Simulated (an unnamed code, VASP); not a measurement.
# K3NaTi2Si3O12: results and run times by method

The system is a periodic cell of composition K3NaTi2Si3O12. A run at the r²SCAN level (42 atoms, 3×3×3 k mesh) needed 3.2 min in the unnamed code, on 1 thread of an Arm Neoverse V2.

Cell: 42 atoms, space group R-3c, edges of 9.045 Å, angles of 61.5°, 12.88 Å³ per atom. Single points with forces, stress, populations and field gradients, computed with the unnamed code. Settings: a 3×3×3 k mesh; no spin polarisation. Hardware for each run: 1 thread of an Arm Neoverse V2.

| Method | Basis | Gap (eV) | Pressure (GPa) | Largest force (eV/Å) | Wall time |
| --- | --- | --- | --- | --- | --- |
| PBE | PAW, 420 eV | 2.69 | −0.4 | 0.120 | 95 s |
| r²SCAN | PAW, 500 eV | 3.04 | −4.9 | 0.254 | 3.2 min |

No ratio is drawn from the two times, since the runs differ in settings.

The cell is the same as above. Single point with forces, stress and field gradients, computed with VASP 6.6.1. Settings: plane waves to 520 eV with PAW (K_sv, Na_pv, O, Si, Ti_sv); a 3×3×3 k mesh; no spin polarisation; r²SCAN on one NVIDIA H100 GPU and 1 MPI rank on an AMD EPYC 7R13 (Zen 3). Result: gap 3.07 eV, pressure −4.4 GPa, largest force 0.279 eV/Å.

The r²SCAN (unnamed code) run was launched with `dft run input.yaml --threads 1 --pin off --max-ram 2560MiB --backend cpu --events-out ev --progress --plain --runs-dir out`.

Times are wall-clock times, each measured once on a shared host, where other jobs can slow it. The times of the unnamed code are those of a development build of December 2026. Gaps are read on the k mesh, which can miss the band edges. Results belong to these settings; their convergence is not shown here.
